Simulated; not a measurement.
# C4H5NOS at 4 levels of theory: results, times and hardware

C4H5NOS (SMILES OCc1ccsn1) has 12 atoms, and is taken here as neutral and with spin multiplicity 1. A run at the CCSD(T)/def2-SVP level (127 basis functions) finished in 29 s, on 2 threads of an Intel Xeon at 2.7 GHz. Every run below took under a minute.

Neighbour distances include: N–S 1.67 Å, C–S 1.72 Å, C–O 1.40 Å, C–N 1.32 Å. Single points, run with an electronic-structure code. Each one ran with 2 threads of an Intel Xeon at 2.7 GHz.
- PBE0 (def2-SVPD, 190 functions; also forces): 7.2 s; energy −682.80882 hartree, HOMO–LUMO gap 6.19 eV, dipole 3.74 D
- MP2 (def2-TZVPP, 298 functions; 11 frozen orbitals): 17 s; energy −682.57478 hartree, correlation energy −1.25675 hartree
- CCSD(T) (def2-SVP, 127 functions; 11 frozen orbitals): 29 s; energy −681.93495 hartree, correlation energy −1.09115 hartree

No ratio to PBE0/def2-SVPD is drawn for MP2/def2-TZVPP or CCSD(T)/def2-SVP, since the runs differ in settings.

Another geometry was used too. Neighbour distances include: N–S 1.63 Å, C–S 1.71 Å, C–O 1.40 Å, C–N 1.31 Å. Single point, computed with an electronic-structure code. Settings: def2-SVP (127 functions); no search from other starts. r²SCAN-D4 took 2.6 s on 2 threads of an Intel Xeon at 2.7 GHz. Result: energy −683.05731 hartree.

The CCSD(T)/def2-SVP run was launched with `dft run input.yaml --threads 2 --pin off --max-ram 4350MiB --events-out events.jsonl --progress --plain --runs-dir runs`.

Times are wall-clock times, each measured once on a shared host, where other jobs can slow it. The times of the program are those of a development build of December 2026. Unless noted, its times include a search for a lower state from other starts. Results belong to these settings; their convergence is not shown here.
